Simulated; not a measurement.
How long does PBE0 take for Mo3H3Se9?

Mo3H3Se9 has 15 atoms, and is taken here with a charge of −1 and with spin multiplicity 3, which need not be its ground state. A run at the PBE0-D4/def2-TZVP level (570 basis functions) took 14 s, on one NVIDIA H100 GPU and 2 threads of an AMD EPYC 7R13 (Zen 3).

Neighbour distances: Mo–Mo 2.70 to 3.03 Å, Mo–Se 2.29 to 2.70 Å, Se–Se 2.38 Å, Se–H 1.49 to 1.50 Å. Single points, run with an electronic-structure code. Settings: def2-TZVP (570 functions); unrestricted; no search from other starts; density fitting; core potential. Hardware for each run: one NVIDIA H100 GPU and 2 threads of an AMD EPYC 7R13 (Zen 3).

Method     Energy (hartree)  Wall time  Notes
PBE-D4     −21818.04771      13 s       started from an earlier run
r²SCAN-D4  −21821.14841      16 s       started from an earlier run
PBE0-D4    −21818.53844      14 s

No ratio to PBE-D4 is drawn for r²SCAN-D4 or PBE0-D4, because of different settings or a start from an earlier run.

The PBE0-D4 run was launched with:
    dft run in.yaml --threads 2 --pin off --events-out ev --progress --plain --max-ram 32768MiB --backend cuda --devices 0, --max-vram 18GiB

Each time is the wall time of a single run on a host shared with other jobs, which makes it rough. Other jobs may have used the GPU too. The program was a development build of December 2026, and later builds may differ in speed. Results belong to these settings; their convergence is not shown here.
